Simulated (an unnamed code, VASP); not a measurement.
# Timings for Ga2O3: PBE, G₀W₀@PBE and more

The system is a crystal of composition Ga2O3. A run at the G₀W₀@PBE level (10 atoms, 4×4×2 k mesh) finished in 16 s in the unnamed code, on one NVIDIA H100 GPU and 2 threads of an AMD EPYC 7R13 (Zen 3).

Cell: 10 atoms, space group C2/m, edges of 6.293, 6.293 and 5.798 Å, angles of 103.4°, 103.4° and 27.9°, 10.44 Å³ per atom. Single points, computed with the unnamed code. Settings: no spin polarisation.

| Method | Basis | k mesh | Gap (eV) | Pressure (GPa) | Largest force (eV/Å) | Wall time | Hardware | Notes |
| --- | --- | --- | --- | --- | --- | --- | --- | --- |
| PBE | PAW, 420 eV | 5×5×3 | 2.45 | 9.5 | 0.218 | 2.0 s | 4 threads, Arm Neoverse V2 | also forces and stress |
| PBEsol | PAW (an earlier set), 420 eV | 5×5×3 | 2.36 | 2.6 | 0.117 | 8.2 s | 2 threads, Intel Xeon at 2.3 GHz | also forces, stress, populations and field gradients |
| r²SCAN | PAW, 500 eV | 6×6×4 | 3.10 | 1.3 | 0.110 | 20 s | 2 threads, Arm Neoverse V1 | also forces and stress |
| HSE06 | PAW (an earlier set), 420 eV | 5×5×3 | 4.26 | 1.5 | 0.137 | 2.6 min | 2 threads, Intel Xeon at 2.3 GHz | also forces, stress, populations and field gradients |
| HSE06 | PAW, 420 eV | 6×6×4 | 4.26 | 1.5 | 0.129 | 2.1 min | 1 × NVIDIA H100 + 2 threads, AMD EPYC 7R13 (Zen 3) | also forces, stress and bands on a path |
| PBE0 | PAW, 420 eV | 6×6×4 | 4.97 | 1.3 | 0.130 | 2.2 min | 1 × NVIDIA H100 + 2 threads, AMD EPYC 7R13 (Zen 3) | also forces, stress, bands on a path and fields on a grid |
| G₀W₀@PBE | PAW, 420 eV | 4×4×2 | 4.11 | – | – | 16 s | 1 × NVIDIA H100 + 2 threads, AMD EPYC 7R13 (Zen 3) | 202 empty bands; screening to 90 eV; contour deformation |

On like hardware and at like settings, HSE06 (CPU) took about 19 times as long as PBEsol. No ratio to PBEsol is drawn for the other higher levels, since the runs differ in hardware and settings. The gap is 1.90 eV wider with HSE06 (CPU) than with PBEsol. The 4.11 eV of G₀W₀@PBE is a quasiparticle gap; its starting point has 2.44 eV.

The starting cell is the same as above. Relaxations of cell and atoms, run with the unnamed code. Further output: fields on a grid. Settings: no spin polarisation.

| Method | Basis | k mesh | Relaxed volume (Å³/atom) | Gap (eV) | Wall time | Hardware |
| --- | --- | --- | --- | --- | --- | --- |
| PBE | PAW, 600 eV | 6×6×6 | 10.96 | 2.02 | 39 s | 4 threads, Intel Xeon 6975P-C (Granite Rapids) |
| r²SCAN | PAW, 600 eV | 6×6×6 | 10.50 | 3.04 | 55 s | 4 threads, Intel Xeon 6975P-C (Granite Rapids) |
| HSE06 | PAW, 500 eV | 3×3×3 | 10.54 | 4.18 | 5.0 min | 4 threads, Intel Xeon Platinum 8259CL (Cascade Lake) |

No ratio to PBE is drawn for r²SCAN or HSE06, because of different hardware or settings or possibly different numbers of steps. The cell relaxes to 10.50 Å³ per atom with r²SCAN, against 10.96 with PBE.

The cell is the same as at the start above. Single points, run with VASP 6.6.1. Settings: no spin polarisation.

| Method | Basis | k mesh | Gap (eV) | Pressure (GPa) | Largest force (eV/Å) | Hardware | Notes |
| --- | --- | --- | --- | --- | --- | --- | --- |
| PBE | PAW (Ga_d, O), 520 eV | 4×4×2 | 2.42 | 10.2 | 0.245 | 1 MPI rank, Intel Xeon Platinum 8275CL (Skylake/Cascade Lake) | also forces and stress |
| r²SCAN | PAW (Ga_d, O), 520 eV | 6×6×4 | 3.08 | 3.1 | 0.180 | 1 MPI rank, Intel Xeon Platinum 8124M (Skylake/Cascade Lake) | also forces, stress and fields on a grid |
| HSE06 | PAW (Ga_d, O), 520 eV | 4×4×2 | 4.26 | 2.0 | 0.168 | 4 MPI ranks, Intel Xeon Platinum 8259CL (Cascade Lake) | PRECFOCK = Fast; also forces and stress |
| G₀W₀@PBE | PAW (Ga_d_GW, O_GW), 500 eV | 4×4×2 | 4.13 | – | – | 1 MPI rank, Intel Xeon 6975P-C (Granite Rapids) | 246 bands; screening to 90 eV; PRECFOCK = Fast |

From PBE to HSE06 the gap goes from 2.42 to 4.26 eV. The 4.13 eV of G₀W₀@PBE is a quasiparticle gap; its starting point has 2.43 eV.

Each step of the G₀W₀@PBE (VASP) run was launched with `mpirun -np 1 vasp_std > vasp.out`.

Each time is the wall time of a single run on a shared host, where other jobs can slow it. Other jobs may have used the GPU too. The times of the unnamed code are those of a development build of December 2026. Gaps are read on the k mesh, which can miss the band edges. The 3×3×3 mesh is coarse, and a denser one would cost more. The results hold for the settings shown, and need not be converged.
